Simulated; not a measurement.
The cost of calculations on CH7FGeO2Si

CH7FGeO2Si (SMILES [OH][GeH2][CH2][SiH](O)F) has 13 atoms, and is taken here as neutral and with spin multiplicity 1. A run at the CCSD(T)/def2-TZVPP level (312 basis functions) took 13 s, on one NVIDIA H100 GPU and 2 threads of an AMD EPYC 7R13 (Zen 3). Every run below took under a minute.

Neighbour distances include: Ge–O 1.81 Å, Ge–C 1.94 Å, Si–F 1.60 Å, Si–O 1.62 Å. Single points, computed with an electronic-structure code. Each one ran with one NVIDIA H100 GPU and 2 threads of an AMD EPYC 7R13 (Zen 3).

Method     Basis                       Energy (hartree)  Correlation energy (hartree)  HOMO–LUMO gap (eV)  Dipole (D)  Wall time  Notes
PBE-D4     def2-TZVPP (312 functions)  −2658.63753       –                             6.12                3.28        3.4 s      also forces
r²SCAN-D4  def2-TZVPP (312 functions)  −2659.24366       –                             6.87                3.35        3.6 s      also forces
B3LYP-D4   def2-TZVPP (312 functions)  −2659.50118       –                             7.89                3.40        4.4 s      also forces
PBE0-D4    def2-TZVPP (312 functions)  −2658.72993       –                             8.38                –           3.3 s
ωB97X-V    def2-TZVPP (312 functions)  −2659.08285       –                             12.73               –           6.0 s
B2PLYP     def2-TZVPP (312 functions)  −2658.73979       –                             –                   –           6.0 s      18 frozen orbitals
MP2        def2-QZVPP (597 functions)  −2657.42509       −1.63721                      –                   –           7.0 s      18 frozen orbitals
CCSD(T)    def2-TZVPP (312 functions)  −2657.08591       −1.36346                      –                   –           13 s       18 frozen orbitals

No ratio to PBE-D4/def2-TZVPP is drawn for the higher levels, because of different settings or a GPU on a shared host.

The CCSD(T)/def2-TZVPP run was launched with:
    dft run in.yaml --threads 2 --pin off --events-out ev --progress --plain --max-ram 32768MiB --backend cuda --devices 0, --max-vram 18GiB

Times are wall-clock times, each measured once on a shared host, where other jobs can slow it. Other jobs may have used the GPU too. The times of the program are those of a development build of December 2026. Unless noted, its times include a search for a lower state from other starts. Results belong to these settings; their convergence is not shown here.
